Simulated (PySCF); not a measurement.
# The cost of calculations on C6H9OPS

C6H9OPS (SMILES CCc1occ(SC)p1) has 18 atoms, and is taken here as neutral and with spin multiplicity 1. An NMR calculation at the PBE0/pcSseg-1 level (212 basis functions) needed 36 s in PySCF, on 1 thread of an Intel Xeon Platinum 8488C (Sapphire Rapids). Every run below took under a minute.

Neighbour distances include: C–S 1.75 to 1.80 Å, C–P 1.72 to 1.80 Å, C–O 1.34 to 1.35 Å, C–C 1.36 to 1.53 Å. NMR calculations, run with PySCF 2.14.0 (with in-house routines). Settings: pcSseg-1 (212 functions); density fitting. Each run used 1 thread of an Intel Xeon Platinum 8488C (Sapphire Rapids).

| Method | Mean C shielding (ppm) | Mean H shielding (ppm) | HOMO–LUMO gap (eV) | Wall time | Notes |
| --- | --- | --- | --- | --- | --- |
| PBE | 86.8 | 28.49 | 3.37 | 49 s |  |
| PBE0 | 89.3 | 28.46 | 5.25 | 36 s | continuum solvent, chloroform |

No cost ratio is given, since the runs differ in settings.

Times are wall-clock times, each measured once on a shared host, where other jobs can slow it. The results hold for the settings shown, and need not be converged.
